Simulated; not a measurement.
# How long does r²SCAN take for CAlKO?

CAlKO has 4 atoms, and is taken here with a charge of +1 and with spin multiplicity 2. A run at the r²SCAN-D4/def2-SVP level (70 basis functions) finished in 5.7 s, on 1 thread of an Arm Neoverse V1. Every run below took under ten seconds.

Neighbour distances include: K–Al 3.16 Å, K–O 2.44 Å, Al–O 1.94 Å, Al–C 2.03 Å. Single points, computed with an electronic-structure code. Settings: unrestricted. Hardware for each run: 1 thread of an Arm Neoverse V1.
- r²SCAN-D4 (def2-SVP, 70 functions; no search from other starts): 5.7 s; energy −955.05510 hartree
- HF (STO-3G, 32 functions): 0.46 s; energy −943.20935 hartree

No cost ratio is given, since the runs differ in settings.

The r²SCAN-D4/def2-SVP run was launched with `dft run input.yaml --threads 1 --pin off --max-ram 2610MiB --events-out events.jsonl --progress --plain --runs-dir runs`.

Times are wall-clock times, each measured once on a shared host, where other jobs can slow it. The times of the program are those of a development build of December 2026. Unless noted, its times include a search for a lower state from other starts. Results belong to these settings; their convergence is not shown here.
